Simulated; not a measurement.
How long does PBE0 take for C2H3AlCl2?

C2H3AlCl2 has 8 atoms, and is taken here as neutral and with spin multiplicity 3, which need not be its ground state. A run at the PBE0-D4/def2-TZVP level (191 basis functions) needed 4.6 s, on 4 threads of an Arm Neoverse V2.

Neighbour distances: Al–Cl 2.09 to 2.10 Å, Al–C 1.92 Å, C–C 1.34 Å, C–H 1.10 Å. Single points, computed with an electronic-structure code. Settings: def2-TZVP (191 functions); unrestricted; no search from other starts. Hardware for each run: 4 threads of an Arm Neoverse V2.

Method     Energy (hartree)  Wall time  Notes
PBE-D4     −1240.27343       2.9 s      started from an earlier run
r²SCAN-D4  −1240.76701       7.0 s      started from an earlier run
PBE0-D4    −1240.38588       4.6 s

No ratio to PBE-D4 is drawn for r²SCAN-D4 or PBE0-D4, because of different settings or a start from an earlier run.

The PBE0-D4 run was launched with:
    dft run in.yaml --threads 4 --pin off --events-out ev --progress --plain --max-ram 3916MiB

Each time is the wall time of a single run on a shared host, where other jobs can slow it. The program was a development build of December 2026, and later builds may differ in speed. The results hold for the settings shown, and need not be converged.
